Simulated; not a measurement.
# How long does r²SCAN take for ScCu2Ga?

The system is a crystal of composition ScCu2Ga. A relaxation of cell and atoms at the r²SCAN level (4 atoms, 14×14×14 k mesh) took 2.4 min, on 1 thread of an Arm Neoverse V1.

Starting cell: 4 atoms, space group Fm-3m, edges of 4.379 Å, angles of 60°, 14.85 Å³ per atom. Relaxations of cell and atoms, run with an electronic-structure code. Settings: a 14×14×14 k mesh; no spin polarisation. Hardware for each run: 1 thread of an Arm Neoverse V1.
- PBE (plane waves to 420 eV with PAW): 36 s; relaxed volume 14.88 Å³/atom, no gap
- r²SCAN (plane waves to 500 eV with PAW): 2.4 min; relaxed volume 14.41 Å³/atom, no gap

No cost ratio is given, since the runs differ in settings.

The r²SCAN run was launched with `dft run input.yaml --threads 1 --pin off --max-ram 2560MiB --backend cpu --events-out ev --progress --plain --runs-dir out`.

Times are wall-clock times, each measured once on a host shared with other jobs, which makes it rough. The program was a development build of December 2026, and later builds may differ in speed. The results hold for the settings shown, and need not be converged.
